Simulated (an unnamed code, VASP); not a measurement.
# The cost of calculations on YScI6

The system is a crystal of composition YScI6. A relaxation of cell and atoms at the r²SCAN+rVV10 level (8 atoms, 4×4×4 k mesh) needed 3.0 h in VASP, with 1 MPI rank on an AMD EPYC (Zen 5).

Starting cell: 8 atoms, space group R-3m, edges of 6.671 Å, angles of 98.3°, 35.82 Å³ per atom. Relaxation of cell and atoms, computed with VASP 6.6.1. Settings: plane waves to 550 eV with PAW (I, Sc_sv, Y_sv); a 4×4×4 k mesh; no spin polarisation. r²SCAN+rVV10 took 3.0 h with 1 MPI rank on an AMD EPYC (Zen 5). Result: relaxed volume 37.19 Å³/atom, gap 0.42 eV.

The time of r²SCAN+rVV10 includes a first relaxation with PBE, which took 95 min.

Starting cell: 8 atoms, space group R-3m, edges of 7.107 Å, angles of 97.9°, 43.46 Å³ per atom. Relaxation of cell and atoms, run with the unnamed code. Settings: plane waves to 420 eV with PAW; a 4×4×4 k mesh; no spin polarisation; PBEsol. Result: relaxed volume 35.80 Å³/atom, gap 0.17 eV.

Each step of the r²SCAN+rVV10 run was launched with `mpirun -np 1 vasp_std > vasp.out`.

Times are wall-clock times, each measured once on a shared host, where other jobs can slow it. Gaps are read on the k mesh, which can miss the band edges. Results belong to these settings; their convergence is not shown here.
